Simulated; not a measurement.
# CH5SSi: results and run times by method

CH5SSi has 8 atoms, and is taken here with a charge of +1 and with spin multiplicity 1. A run at the CCSD(T)/def2-TZVPP level (185 basis functions) needed 21 s, on 2 threads of an Arm Neoverse V2. Every run below took under a minute.

Neighbour distances: C–S 1.49 Å, Si–C 1.91 Å, Si–H 1.48 Å, H–H 0.75 Å. No bond of normal length joins CH3SSi and H2, which come within 3.00 Å. Single points, run with an electronic-structure code. Settings: def2-TZVPP (185 functions). Each run used 2 threads of an Arm Neoverse V2.

| Method | Energy (hartree) | Correlation energy (hartree) | HOMO–LUMO gap (eV) | Wall time | Notes |
| --- | --- | --- | --- | --- | --- |
| PBE-D4 | −728.09073 | – | – | 1.4 s |  |
| r²SCAN-D4 | −728.38581 | – | – | 2.9 s |  |
| B3LYP-D4 | −728.52217 | – | – | 1.8 s |  |
| PBE0-D4 | −728.14936 | – | 6.37 | 1.9 s |  |
| ωB97M-V | −728.39394 | – | – | 6.5 s |  |
| CCSD(T) | −727.46637 | −0.52748 | – | 21 s | 11 frozen orbitals |

With matching settings and hardware, r²SCAN-D4 took about 2.0 times as long as PBE-D4, ωB97M-V about 4.5 times and CCSD(T) about 14 times.

The CCSD(T) run was launched with `dft run in.yaml --threads 2 --pin off --events-out ev --progress --plain --max-ram 4352MiB`.

Each time is the wall time of a single run on a shared host, where other jobs can slow it. The times of the program are those of a development build of December 2026. Unless noted, its times include a search for a lower state from other starts. Results belong to these settings; their convergence is not shown here.
